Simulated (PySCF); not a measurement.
# LaI2: results and run times by method

LaI2 has 3 atoms, and is taken here as neutral and with spin multiplicity 1. A run at the TPSSh level (83 basis functions) needed 5.9 s in PySCF, on 2 threads of an Intel Xeon Platinum 8559C (Emerald Rapids), building on an earlier run. Every run below took under ten seconds.

Neighbour distances: La–I 3.11 Å. Single points with forces, computed with PySCF 2.14.0. Settings: La lcecp-0-SVP with ECP47, I def2-SVP with ECP28 (83 functions); density fitting; one f electron in the core, outside the multiplicity; started from an earlier run. Each one ran with 2 threads of an Intel Xeon Platinum 8559C (Emerald Rapids).
- BLYP: 5.2 s; energy −621.50533 hartree, HOMO–LUMO gap 2.74 eV, dipole 5.41 D
- TPSSh: 5.9 s; energy −621.47766 hartree, HOMO–LUMO gap 3.83 eV, dipole 5.75 D

No ratio is drawn from the two times, because of a start from an earlier run.

The TPSSh run was launched with `OMP_NUM_THREADS=2 python run.py`.

Each time is the wall time of a single run on a host shared with other jobs, which makes it rough. Results belong to these settings; their convergence is not shown here.
